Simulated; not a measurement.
What r²SCAN and PBE0 cost for C4H4BFN2

C4H4BFN2 (SMILES Bc1cnc(F)nc1) has 12 atoms, and is taken here as neutral and with spin multiplicity 3, which need not be its ground state. A run at the PBE0/def2-SVPD level (195 basis functions) finished in 55 s, on 2 threads of an Intel Xeon at 2.7 GHz. Every run below took under a minute.

Neighbour distances include: C–F 1.33 Å, C–N 1.33 to 1.34 Å, C–C 1.42 Å, B–C 1.54 Å. Single point, computed with an electronic-structure code. Settings: def2-SVPD (195 functions); unrestricted. PBE0 took 55 s on 2 threads of an Intel Xeon at 2.7 GHz. Result: energy −388.16371 hartree.

Another geometry was used too. Neighbour distances include: C–F 1.32 Å, C–N 1.32 Å, C–C 1.40 Å, B–C 1.55 Å. Single point, run with an electronic-structure code. Settings: def2-SVP (132 functions); unrestricted; no search from other starts. r²SCAN-D4 took 9.6 s on 2 threads of an Intel Xeon at 2.7 GHz. Result: energy −388.38155 hartree.

The PBE0/def2-SVPD run was launched with:
    dft run input.yaml --threads 2 --pin off --max-ram 5220MiB --events-out events.jsonl --progress --plain --runs-dir runs

Each time is the wall time of a single run on a host shared with other jobs, which makes it rough. The times of the program are those of a development build of December 2026. Unless noted, its times include a search for a lower state from other starts. The results hold for the settings shown, and need not be converged.
